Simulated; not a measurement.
# C2H2LiP at 2 levels of theory: results, times and hardware

C2H2LiP has 6 atoms, and is taken here as neutral and with spin multiplicity 1. A run at the r²SCAN-D4/def2-SVP level (65 basis functions) needed 1.1 s, on 2 threads of an Arm Neoverse V1.

Neighbour distances include: C–P 1.70 to 1.85 Å, Li–P 2.86 Å, C–C 1.49 Å, Li–C 1.84 Å. Single points, run with an electronic-structure code. Each one ran with 2 threads of an Arm Neoverse V1.
- r²SCAN-D4 (def2-SVP, 65 functions; no search from other starts): 1.1 s; energy −425.95911 hartree
- HF (STO-3G, 26 functions): 0.10 s; energy −420.10033 hartree

No ratio is drawn from the two times, since the runs differ in settings.

The r²SCAN-D4/def2-SVP run was launched with `dft run input.yaml --threads 2 --pin off --max-ram 4350MiB --events-out events.jsonl --progress --plain --runs-dir runs`.

Times are wall-clock times, each measured once on a host shared with other jobs, which makes it rough. The times of the program are those of a development build of December 2026. Unless noted, its times include a search for a lower state from other starts. The results hold for the settings shown, and need not be converged.
